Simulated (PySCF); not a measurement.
# What PBE0 and B3LYP cost for C9H13F3

C9H13F3 (SMILES FC1CCC2(C(F)F)CCCC12) has 25 atoms, and is taken here as neutral and with spin multiplicity 1. An NMR calculation at the B3LYP/pcSseg-1 level (269 basis functions) finished in 63 s in PySCF, on 2 threads of an Intel Xeon Platinum 8488C (Sapphire Rapids).

Neighbour distances: C–F 1.36 to 1.39 Å, C–C 1.51 to 1.56 Å, C–H 1.10 Å. NMR calculations, computed with PySCF 2.14.0 (with in-house routines). Settings: pcSseg-1 (269 functions); density fitting. Each run used 2 threads of an Intel Xeon Platinum 8488C (Sapphire Rapids).

| Method | Mean C shielding (ppm) | Mean H shielding (ppm) | HOMO–LUMO gap (eV) | Wall time | Notes |
| --- | --- | --- | --- | --- | --- |
| B3LYP | 122.0 | 29.15 | 9.52 | 63 s |  |
| PBE0 | 128.7 | 29.04 | 10.03 | 46 s | also field gradients |

No ratio is drawn from the two times, since the runs differ in settings.

Times are wall-clock times, each measured once on a shared host, where other jobs can slow it. The results hold for the settings shown, and need not be converged.
